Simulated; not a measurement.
# How long does r²SCAN take for Ge2SiH4?

Ge2SiH4 (SMILES [GeH2]=[Si]=[GeH2]) has 7 atoms, and is taken here as neutral and with spin multiplicity 1. A run at the r²SCAN-D4/def2-SVP level (102 basis functions) finished in 1.1 s, on 2 threads of an Intel Xeon 6975P-C (Granite Rapids).

Neighbour distances: Ge–Si 2.39 to 2.40 Å, Ge–H 1.60 to 1.70 Å. Single points, run with an electronic-structure code. Hardware for each run: 2 threads of an Intel Xeon 6975P-C (Granite Rapids).
- r²SCAN-D4 (def2-SVP, 102 functions; no search from other starts): 1.1 s; energy −4445.14443 hartree, HOMO–LUMO gap 2.26 eV
- HF (STO-3G, 49 functions): 0.22 s; energy −4391.21241 hartree

No ratio is drawn from the two times, since the runs differ in settings.

The r²SCAN-D4/def2-SVP run was launched with `dft run input.yaml --threads 2 --pin off --max-ram 4350MiB --events-out events.jsonl --progress --plain --runs-dir runs`.

Times are wall-clock times, each measured once on a shared host, where other jobs can slow it. The times of the program are those of a development build of December 2026. Unless noted, its times include a search for a lower state from other starts. The results hold for the settings shown, and need not be converged.
